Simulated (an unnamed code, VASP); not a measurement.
# The cost of calculations on Ti5Pt15

The system is a slab of composition Ti5Pt15. A relaxation of the atoms at the r²SCAN+rVV10 level (20 atoms, 12×12×1 k mesh) took 3.5 min in the unnamed code, on 4 threads of an AMD EPYC 9R45 (Zen 5).

Starting cell: 20 atoms, edges of 5.526, 5.526 and 23.023 Å, angles of 90°, 90° and 120°. Relaxation of the atoms, run with the unnamed code. Further output: fields on a grid. Settings: plane waves to 500 eV with PAW (an earlier set); a 12×12×1 k mesh; no spin polarisation. r²SCAN+rVV10 took 3.5 min on 4 threads of an AMD EPYC 9R45 (Zen 5). Result: no gap.

Another structure of this composition, at the start: 20 atoms, edges of 5.583, 5.583 and 23.117 Å, angles of 90°, 90° and 120°. Relaxation of the atoms, computed with VASP 6.6.1. Settings: plane waves to 450 eV with PAW (Pt, Ti_sv); a 6×6×1 k mesh; no spin polarisation; PBE. Result: no gap.

The r²SCAN+rVV10 run was launched with `dft run input.yaml --threads 4 --pin off --max-ram 10240MiB --backend cpu --events-out ev --progress --plain --runs-dir out`.

Each time is the wall time of a single run on a shared host, where other jobs can slow it. The unnamed code was a development build of December 2026, and later builds may differ in speed. The results hold for the settings shown, and need not be converged.
